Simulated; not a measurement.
# The cost of calculations on CaSi2

CaSi2 has 3 atoms, and is taken here as neutral and with spin multiplicity 3, which need not be its ground state. A run at the RPA@PBE/def2-TZVP level (110 basis functions) finished in 2.2 s, on 4 threads of an Arm Neoverse V1, building on an earlier run.

Neighbour distances: Ca–Si 2.76 Å, Si–Si 2.23 Å. Single points, computed with an electronic-structure code. Settings: unrestricted. Each run used 4 threads of an Arm Neoverse V1.

| Method | Basis | Energy (hartree) | Correlation energy (hartree) | Wall time | Notes |
| --- | --- | --- | --- | --- | --- |
| LDA | def2-TZVP (110 functions) | −1252.34440 | – | 1.5 s | no search from other starts; started from an earlier run |
| PBE-D4 | def2-TZVP (110 functions) | −1255.97745 | – | 2.6 s | no search from other starts; started from an earlier run |
| r²SCAN-D4 | def2-TZVP (110 functions) | −1256.38982 | – | 10 s | no search from other starts; started from an earlier run |
| HF | STO-3G (31 functions) | −1241.02364 | – | 0.20 s | no search from other starts |
| B3LYP-D4 | def2-TZVP (110 functions) | −1256.53275 | – | 4.6 s | no search from other starts; started from an earlier run |
| PBE0-D4 | def2-TZVP (110 functions) | −1256.06249 | – | 12 s | started from an earlier run |
| r²SCANh-D4 | def2-TZVP (110 functions) | −1256.38357 | – | 11 s | no search from other starts; started from an earlier run |
| PBE-QIDH | def2-TZVP (110 functions) | −1255.77014 | – | 4.4 s | 15 frozen orbitals; no search from other starts; started from an earlier run |
| MP2 | def2-TZVP (110 functions) | −1254.89771 | −0.37075 | 1.7 s | 15 frozen orbitals; no search from other starts; started from an earlier run |
| RPA@PBE | def2-TZVP (110 functions) | −1255.16016 | −0.68650 | 2.2 s | 15 frozen orbitals; no search from other starts; started from an earlier run |

No ratio to PBE-D4/def2-TZVP is drawn for the higher levels, because of different settings or a start from an earlier run. ⟨S²⟩ of the unrestricted determinant reaches 2.91, against 2.00 for a pure spin state.

The RPA@PBE/def2-TZVP run was launched with `dft run in.yaml --threads 4 --pin off --events-out ev --progress --plain --max-ram 3916MiB`.

Times are wall-clock times, each measured once on a host shared with other jobs, which makes it rough. The times of the program are those of a development build of December 2026. Unless noted, its times include a search for a lower state from other starts. The results hold for the settings shown, and need not be converged.
